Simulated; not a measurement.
The cost of calculations on LiSn2

LiSn2 has 3 atoms, and is taken here with a charge of −1 and with spin multiplicity 1. A run at the CCSD(T)/def2-TZVPD level (129 basis functions) needed 10 s, on 4 threads of an Arm Neoverse V1, building on an earlier run. Every run below took under a minute.

Neighbour distances: Sn–Sn 2.62 Å, Li–Sn 2.83 Å. Single points, run with an electronic-structure code. Settings: def2-TZVPD (129 functions); core potential. Each one ran with 4 threads of an Arm Neoverse V1.

Method     Energy (hartree)  Correlation energy (hartree)  HOMO–LUMO gap (eV)  Wall time  Notes
PBE-D4     −436.19248        –                             0.93                1.0 s      no search from other starts; started from an earlier run
r²SCAN-D4  −436.36580        –                             1.23                2.0 s      no search from other starts; started from an earlier run
PBE0-D4    −436.20472        –                             1.98                1.2 s
CCSD(T)    −434.90484        −0.69963                      –                   10 s       8 frozen orbitals; no search from other starts; started from an earlier run

No ratio to PBE-D4 is drawn for r²SCAN-D4, PBE0-D4 or CCSD(T), because of different settings or a start from an earlier run. The highest filled level lies above zero in at least one run, where the extra charge is then held only by the finite basis.

The CCSD(T) run was launched with:
    dft run in.yaml --threads 4 --pin off --events-out ev --progress --plain --max-ram 3916MiB

Times are wall-clock times, each measured once on a host shared with other jobs, which makes it rough. The times of the program are those of a development build of December 2026. Unless noted, its times include a search for a lower state from other starts. The results hold for the settings shown, and need not be converged.
